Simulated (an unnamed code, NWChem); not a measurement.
# CH5AlOS at 2 levels of theory: results, times and hardware

CH5AlOS has 9 atoms, and is taken here with a charge of +1 and with spin multiplicity 2. A run at the MP2/6-31++G** level (114 basis functions) needed 40 s in NWChem, on 1 thread of an Intel Xeon 6975P-C (Granite Rapids).

Neighbour distances include: Al–S 2.20 Å, Al–O 1.70 Å, Al–C 1.94 Å, S–H 1.35 Å. Single point, run with the unnamed code. Settings: def2-TZVPD (211 functions); unrestricted; PBE0. Result: energy −756.39972 hartree.

Another geometry was used too. Neighbour distances include: Al–S 2.19 Å, Al–O 1.69 Å, Al–C 1.94 Å, S–H 1.34 Å. Single point, run with NWChem 7.3.0. Settings: 6-31++G** (114 functions); unrestricted; Cartesian functions. MP2 (12 frozen orbitals) took 40 s on 1 thread of an Intel Xeon 6975P-C (Granite Rapids). Result: energy −755.35521 hartree, correlation energy −0.49885 hartree.

The MP2/6-31++G** run was launched with `python run.py`.

Times are wall-clock times, each measured once on a host shared with other jobs, which makes it rough. Results belong to these settings; their convergence is not shown here.
